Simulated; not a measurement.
Hg4Se3O: results and run times by method

The system is a crystal of composition Hg4Se3O. A run at the r²SCAN level (8 atoms, 6×6×6 k mesh) needed 69 s, on 2 threads of an Arm Neoverse V1. Every run below took under five minutes.

Cell: 8 atoms, space group I-42m, edges of 7.232 Å, angles of 131.4°, 131.4° and 71.1°, 26.02 Å³ per atom. Single points with forces, stress and bands on a path, computed with an electronic-structure code. Settings: a 6×6×6 k mesh; no spin polarisation. Each one ran with 2 threads of an Arm Neoverse V1.

Method  Basis        Gap (eV)  Pressure (GPa)  Largest force (eV/Å)  Wall time
PBE     PAW, 420 eV  0.05      2.1             0.100                 33 s
r²SCAN  PAW, 500 eV  0.05      0.0             0.004                 69 s

No cost ratio is given, since the runs differ in settings.

The r²SCAN run was launched with:
    dft run input.yaml --threads 2 --pin off --max-ram 3686MiB --backend cpu --events-out ev --progress --plain --runs-dir out

Each time is the wall time of a single run on a shared host, where other jobs can slow it. The program was a development build of December 2026, and later builds may differ in speed. Gaps are read on the k mesh, which can miss the band edges. The results hold for the settings shown, and need not be converged.
